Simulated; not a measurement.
# What r²SCAN and CCSD(T) cost for C4H8O2Si

C4H8O2Si (SMILES O=CC1([SiH3])COC1) has 15 atoms, and is taken here as neutral and with spin multiplicity 1. A run at the CCSD(T)/def2-SVP level (142 basis functions) needed 16 s, on 2 threads of an Intel Xeon 6975P-C (Granite Rapids). Every run below took under a minute.

Neighbour distances include: Si–C 1.90 Å, C–O 1.20 to 1.42 Å, C–C 1.50 to 1.55 Å, Si–H 1.49 Å. Single points, computed with an electronic-structure code. Each run used 2 threads of an Intel Xeon 6975P-C (Granite Rapids).
- MP2 (def2-TZVPP, 340 functions; 11 frozen orbitals): 9.9 s; energy −596.09841 hartree, correlation energy −1.24241 hartree
- CCSD(T) (def2-SVP, 142 functions; 11 frozen orbitals): 16 s; energy −595.49542 hartree, correlation energy −1.09695 hartree

No cost ratio is given, since the runs differ in settings.

Another geometry was used too. Neighbour distances include: Si–C 1.92 Å, C–O 1.20 to 1.43 Å, C–C 1.48 to 1.53 Å, Si–H 1.46 Å. Single point, computed with an electronic-structure code. Settings: def2-SVP (142 functions); no search from other starts. r²SCAN-D4 took 1.6 s on 2 threads of an Intel Xeon 6975P-C (Granite Rapids). Result: energy −596.59434 hartree, HOMO–LUMO gap 4.31 eV.

The CCSD(T)/def2-SVP run was launched with `dft run input.yaml --threads 2 --pin off --max-ram 5220MiB --events-out events.jsonl --progress --plain --runs-dir runs`.

Times are wall-clock times, each measured once on a host shared with other jobs, which makes it rough. The program was a development build of December 2026, and later builds may differ in speed. Unless noted, its times include a search for a lower state from other starts. Results belong to these settings; their convergence is not shown here.
